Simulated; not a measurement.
# The cost of calculations on La4

La4 has 4 atoms, and is taken here as neutral and with spin multiplicity 1. A run at the RPA@PBE/def2-TZVP level (160 basis functions) finished in 26 s, on 4 threads of an AMD EPYC 7R43 (Zen 3), building on an earlier run. Every run below took under a minute.

Neighbour distances: La–La 3.25 to 3.55 Å. Single points, computed with an electronic-structure code. Settings: def2-TZVP (160 functions); no search from other starts; core potential; started from an earlier run. Hardware for each run: 4 threads of an AMD EPYC 7R43 (Zen 3).

| Method | Energy (hartree) | Correlation energy (hartree) | HOMO–LUMO gap (eV) | Wall time | Notes |
| --- | --- | --- | --- | --- | --- |
| LDA | −125.92516 | – | 0.13 | 3.1 s |  |
| PBE-D4 | −126.25588 | – | 0.20 | 6.0 s |  |
| r²SCAN-D4 | −126.19860 | – | 0.34 | 13 s | also forces |
| HF | −124.33592 | – | 3.47 | 5.5 s |  |
| B3LYP-D4 | −126.18467 | – | 0.95 | 8.5 s |  |
| HSE06-D4 | −126.13770 | – | 0.52 | 7.0 s |  |
| PBE0-D4 | −126.13587 | – | 1.17 | 8.5 s |  |
| RPA@PBE | −125.68758 | −1.42948 | – | 26 s | no frozen orbitals |

No ratio to PBE-D4 is drawn for the higher levels, because of different settings or a start from an earlier run.

The RPA@PBE run was launched with `dft run in.yaml --threads 4 --pin off --events-out ev --progress --plain --max-ram 3916MiB`.

Each time is the wall time of a single run on a shared host, where other jobs can slow it. The times of the program are those of a development build of December 2026. Results belong to these settings; their convergence is not shown here.
